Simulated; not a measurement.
# How long does CCSD(T) take for C5H8AlCl?

C5H8AlCl (SMILES CC#[C][Al]([Cl])[CH2]C) has 15 atoms, and is taken here as neutral and with spin multiplicity 1. A run at the CCSD(T)/def2-SVP level (146 basis functions) needed 27 s, on 4 threads of an Arm Neoverse V1.

Neighbour distances: Al–Cl 2.12 Å, Al–C 1.89 to 1.95 Å, C–C 1.22 to 1.54 Å, C–H 1.10 to 1.11 Å. Single points, computed with an electronic-structure code. Hardware for each run: 4 threads of an Arm Neoverse V1.

| Method | Basis | Energy (hartree) | Correlation energy (hartree) | Wall time | Notes |
| --- | --- | --- | --- | --- | --- |
| MP2 | def2-TZVPP (351 functions) | −896.64010 | −1.08156 | 9.6 s | 15 frozen orbitals |
| CCSD(T) | def2-SVP (146 functions) | −896.06788 | −0.96373 | 27 s | 15 frozen orbitals |

No ratio is drawn from the two times, since the runs differ in settings.

Another geometry was used too. Neighbour distances: Al–Cl 2.03 Å, Al–C 1.94 to 2.01 Å, C–C 1.21 to 1.54 Å, C–H 1.09 to 1.10 Å. Single point, run with an electronic-structure code. Settings: def2-SVP (146 functions); no search from other starts. r²SCAN-D4 took 2.0 s on 4 threads of an Arm Neoverse V1. Result: energy −897.46921 hartree.

The CCSD(T)/def2-SVP run was launched with `dft run input.yaml --threads 4 --pin off --max-ram 7830MiB --events-out events.jsonl --progress --plain --runs-dir runs`.

Times are wall-clock times, each measured once on a shared host, where other jobs can slow it. The program was a development build of December 2026, and later builds may differ in speed. Unless noted, its times include a search for a lower state from other starts. The results hold for the settings shown, and need not be converged.
